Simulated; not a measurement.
# BHSF at 2 levels of theory: results, times and hardware

BHSF (SMILES F[B]S) has 4 atoms, and is taken here as neutral and with spin multiplicity 4, which need not be its ground state. A run at the BHLYP/6-31++G** level (64 basis functions) finished in 2.5 s, on 2 threads of an AMD EPYC 7R13 (Zen 3). Every run below took under ten seconds.

Neighbour distances: B–S 1.79 Å, B–F 1.31 Å, S–H 1.34 Å. Single point with forces, computed with an electronic-structure code. Settings: 6-31++G** (64 functions); restricted open-shell; scalar-relativistic. BHLYP took 2.5 s on 2 threads of an AMD EPYC 7R13 (Zen 3). Result: energy −524.27274 hartree, dipole 5.10 D.

Another geometry was used too. Neighbour distances: B–S 1.84 Å, B–F 1.21 Å, S–H 1.45 Å. The geometry need not be a minimum. Single point with forces, run with an electronic-structure code. Settings: def2-SVPD (78 functions); unrestricted; density fitting. PBE took 1.6 s on 2 threads of an AMD EPYC 7R13 (Zen 3). Result: energy −522.77050 hartree, dipole 1.71 D.

The BHLYP/6-31++G** run was launched with `dft run in.yaml --threads 2 --pin off --events-out ev --progress --plain --max-ram 22528MiB --backend cpu`.

Each time is the wall time of a single run on a host shared with other jobs, which makes it rough. The program was a development build of December 2026, and later builds may differ in speed. Unless noted, its times include a search for a lower state from other starts. Results belong to these settings; their convergence is not shown here.
